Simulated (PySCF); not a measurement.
YbNH3 at 4 levels of theory: results, times and hardware

YbNH3 has 5 atoms, and is taken here with a charge of +3 and with spin multiplicity 1. A run at the PBE0 level (62 basis functions) took 1.7 s in PySCF, on 2 threads of an Arm Neoverse V1, building on an earlier run. Every run below took under ten seconds.

Neighbour distances: Yb–N 2.27 Å, N–H 1.05 Å. Single points with forces, computed with PySCF 2.14.0. Settings: Yb lcecp-1-SVP with ECP59, N def2-SVP, H def2-SVP (62 functions); density fitting; 13 f electrons in the core, outside the multiplicity; started from an earlier run. Hardware for each run: 2 threads of an Arm Neoverse V1.

Method  Energy (hartree)  HOMO–LUMO gap (eV)  Wall time
revPBE  −94.59034         5.38                2.0 s
TPSS    −94.58232         5.67                2.8 s
HF      −93.89926         14.41               0.80 s
PBE0    −94.50247         7.89                1.7 s

No ratio to revPBE is drawn for TPSS or PBE0, because of a start from an earlier run.

The PBE0 run was launched with:
    OMP_NUM_THREADS=2 python run.py

Each time is the wall time of a single run on a host shared with other jobs, which makes it rough. The results hold for the settings shown, and need not be converged.
